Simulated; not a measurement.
# What HF and B3LYP cost for C4H12N

C4H12N has 17 atoms, and is taken here with a charge of +2 and with spin multiplicity 2. A run at the B3LYP/6-31G* level (99 basis functions) took 4.1 min, on 1 thread of an Arm Neoverse V2. Every run below took under five minutes.

Neighbour distances: C–N 1.49 Å, C–H 1.09 Å. Single points, run with an electronic-structure code. Settings: unrestricted. Each one ran with 1 thread of an Arm Neoverse V2.

| Method | Basis | Energy (hartree) | Wall time |
| --- | --- | --- | --- |
| HF | 3-21G (69 functions) | −210.84576 | 17 s |
| B3LYP | 6-31G* (99 functions) | −213.49765 | 4.1 min |

No ratio is drawn from the two times, since the runs differ in settings.

The B3LYP/6-31G* run was launched with `dft run molecule.yaml --threads 1 --pin off --max-ram 3480MiB --events-out events.jsonl --progress --plain --runs-dir runs`.

Each time is the wall time of a single run on a shared host, where other jobs can slow it. The program was a development build of December 2026, and later builds may differ in speed. Unless noted, its times include a search for a lower state from other starts. The results hold for the settings shown, and need not be converged.
